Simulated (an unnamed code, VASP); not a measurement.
# LuTlSe2: results and run times by method

The system is a crystal of composition LuTlSe2. A relaxation of cell and atoms at the r²SCAN+rVV10 level (8 atoms, 6×6×6 k mesh) needed 79 s in the unnamed code, on 4 threads of an Arm Neoverse V2.

Starting cell: 8 atoms, space group P4/mmm, edges of 6.181 Å, angles of 110.6°, 110.6° and 107.3°, 22.70 Å³ per atom. Relaxation of cell and atoms, computed with the unnamed code. Settings: plane waves to 500 eV with PAW; a 6×6×6 k mesh; no spin polarisation. r²SCAN+rVV10 took 79 s on 4 threads of an Arm Neoverse V2. Result: relaxed volume 23.24 Å³/atom, no gap.

The cell is the same as at the start above. Single point with forces, stress and fields on a grid, run with VASP 6.6.1. Settings: plane waves to 600 eV with PAW (Lu, Se, Tl_d); a 4×4×4 k mesh; no spin polarisation; PBEsol with 1 MPI rank on an Intel Xeon. Result: no gap, pressure 0.1 GPa.

The r²SCAN+rVV10 run was launched with `dft run input.yaml --threads 4 --pin off --max-ram 4608MiB --backend cpu --events-out ev --progress --plain --runs-dir out`.

Each time is the wall time of a single run on a host shared with other jobs, which makes it rough. The unnamed code was a development build of December 2026, and later builds may differ in speed. The results hold for the settings shown, and need not be converged.
